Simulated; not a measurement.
# SnH2O2ClF at 11 levels of theory: results, times and hardware

SnH2O2ClF (SMILES [OH][Sn]([OH])([F])[Cl]) has 7 atoms, and is taken here as neutral and with spin multiplicity 1. A run at the CCSD(T)/def2-TZVPP level (213 basis functions) took 2.3 min, on 4 threads of an Arm Neoverse V2. Every run below took under five minutes.

Neighbour distances: Sn–Cl 2.28 Å, Sn–F 1.90 Å, Sn–O 1.93 Å, O–H 0.96 Å. Single points, computed with an electronic-structure code. Settings: core potential. Each one ran with 4 threads of an Arm Neoverse V2.

| Method | Basis | Energy (hartree) | Correlation energy (hartree) | HOMO–LUMO gap (eV) | Dipole (D) | Wall time | Notes |
| --- | --- | --- | --- | --- | --- | --- | --- |
| LDA | def2-TZVPP (213 functions) | −922.71266 | – | 4.48 | – | 0.95 s |  |
| BLYP-D4 | def2-TZVPP (213 functions) | −926.17378 | – | 4.53 | – | 1.4 s |  |
| B97M-V | def2-TZVPP (213 functions) | −926.04607 | – | 5.36 | – | 6.5 s |  |
| r²SCAN-D4 | def2-TZVPP (213 functions) | −926.18684 | – | 5.28 | 1.94 | 3.5 s | also forces |
| CAM-B3LYP-D4 | def2-TZVPP (213 functions) | −926.18067 | – | 9.74 | – | 2.6 s |  |
| HSE06-D4 | def2-TZVPP (213 functions) | −925.82774 | – | 6.53 | – | 2.5 s |  |
| PBE0-D4 | def2-TZVPP (213 functions) | −925.84761 | – | 7.31 | – | 2.4 s |  |
| PBE-QIDH | def2-TZVPP (213 functions) | −925.53586 | – | – | – | 3.9 s | 12 frozen orbitals |
| MP2 | def2-QZVPP (383 functions) | −924.99512 | −1.53813 | – | – | 11 s | 12 frozen orbitals |
| RPA@PBE | def2-TZVPP (213 functions) | −925.18830 | −1.84046 | – | – | 4.2 s | 12 frozen orbitals |
| CCSD(T) | def2-TZVPP (213 functions) | −924.71673 | −1.28883 | – | – | 2.3 min | 12 frozen orbitals |

At the same numerical settings on the same kind of machine, PBE-QIDH/def2-TZVPP took about 2.7 times as long as BLYP-D4/def2-TZVPP, RPA@PBE/def2-TZVPP about 2.9 times and CCSD(T)/def2-TZVPP about 93 times. No ratio to BLYP-D4/def2-TZVPP is drawn for r²SCAN-D4/def2-TZVPP or MP2/def2-QZVPP, since the runs differ in settings.

The CCSD(T)/def2-TZVPP run was launched with `dft run in.yaml --threads 4 --pin off --events-out ev --progress --plain --max-ram 10444MiB`.

Times are wall-clock times, each measured once on a shared host, where other jobs can slow it. The program was a development build of December 2026, and later builds may differ in speed. Unless noted, its times include a search for a lower state from other starts. Results belong to these settings; their convergence is not shown here.
